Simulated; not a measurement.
C8H21N3Si: results and run times by method

C8H21N3Si has 33 atoms, and is taken here as neutral and with spin multiplicity 3, which need not be its ground state. A run at the PBE0-D4/def2-SVP level (277 basis functions) took 38 s, on 4 threads of an Intel Xeon at 2.5 GHz.

Neighbour distances include: Si–N 1.73 to 1.74 Å, Si–C 1.87 Å, C–N 1.45 Å, C–C 1.34 to 1.53 Å. Single points, run with an electronic-structure code. Settings: def2-SVP (277 functions); unrestricted; no search from other starts. Hardware for each run: 4 threads of an Intel Xeon at 2.5 GHz.

Method     Energy (hartree)  Wall time  Notes
PBE-D4     −769.94161        20 s       started from an earlier run
r²SCAN-D4  −770.40578        36 s       started from an earlier run
PBE0-D4    −770.04665        38 s

No ratio to PBE-D4 is drawn for r²SCAN-D4 or PBE0-D4, because of different settings or a start from an earlier run.

The PBE0-D4 run was launched with:
    dft run in.yaml --threads 4 --pin off --events-out ev --progress --plain --max-ram 6963MiB

Times are wall-clock times, each measured once on a host shared with other jobs, which makes it rough. The program was a development build of December 2026, and later builds may differ in speed. The results hold for the settings shown, and need not be converged.
